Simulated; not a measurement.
# N2Se at 2 levels of theory: results, times and hardware

N2Se has 3 atoms, and is taken here as neutral and with spin multiplicity 3, which need not be its ground state. A geometry optimisation at the PBE0/def2-TZVP level (110 basis functions) needed 34 s, on 1 thread of an Intel Xeon 6975P-C (Granite Rapids). Every run below took under a minute.

Neighbour distances at the start: N–Se 1.63 Å. Geometry optimisation, computed with an electronic-structure code. Settings: def2-TZVP (110 functions); unrestricted. PBE0 took 34 s on 1 thread of an Intel Xeon 6975P-C (Granite Rapids). Result: energy −2510.47387 hartree, dipole 2.15 D.

Another geometry was used too. Neighbour distances: N–Se 1.57 Å. Single point, run with an electronic-structure code. Settings: def2-SVP (60 functions); unrestricted; no search from other starts. r²SCAN-D4 took 2.4 s on 1 thread of an Arm Neoverse V2. Result: energy −2510.29788 hartree.

The PBE0/def2-TZVP run was launched with `dft run in.yaml --threads 1 --pin off --events-out ev --progress --plain --max-ram 2176MiB`.

Each time is the wall time of a single run on a shared host, where other jobs can slow it. The times of the program are those of a development build of December 2026. Unless noted, its times include a search for a lower state from other starts. The results hold for the settings shown, and need not be converged.
